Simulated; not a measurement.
# Timings for Ge3O4: PBE, RPA@PBE and more

Ge3O4 has 7 atoms, and is taken here with a charge of +1 and with spin multiplicity 2. A run at the RPA@PBE/def2-TZVP level (268 basis functions) finished in 19 s, on 4 threads of an Arm Neoverse V1, building on an earlier run. Every run below took under a minute.

Neighbour distances: Ge–Ge 2.61 Å, Ge–O 1.62 to 1.88 Å. Single points, run with an electronic-structure code. Settings: def2-TZVP (268 functions); unrestricted; no search from other starts; started from an earlier run. Each run used 4 threads of an Arm Neoverse V1.

| Method | Energy (hartree) | Correlation energy (hartree) | Wall time | Notes |
| --- | --- | --- | --- | --- |
| BLYP-D4 | −6532.02285 | – | 9.0 s |  |
| PBE-D4 | −6530.61004 | – | 10 s | also forces |
| r²SCAN-D4 | −6531.66260 | – | 18 s |  |
| PBE0-D4 | −6530.72466 | – | 29 s |  |
| PBE-QIDH | −6529.68733 | – | 25 s | 31 frozen orbitals |
| MP2 | −6527.09166 | −1.60899 | 21 s | 31 frozen orbitals |
| RPA@PBE | −6527.70618 | −2.39439 | 19 s | 31 frozen orbitals |

No ratio to PBE-D4 is drawn for the higher levels, since the runs differ in settings.

The RPA@PBE run was launched with `dft run in.yaml --threads 4 --pin off --events-out ev --progress --plain --max-ram 4787MiB`.

Each time is the wall time of a single run on a shared host, where other jobs can slow it. The times of the program are those of a development build of December 2026. The results hold for the settings shown, and need not be converged.
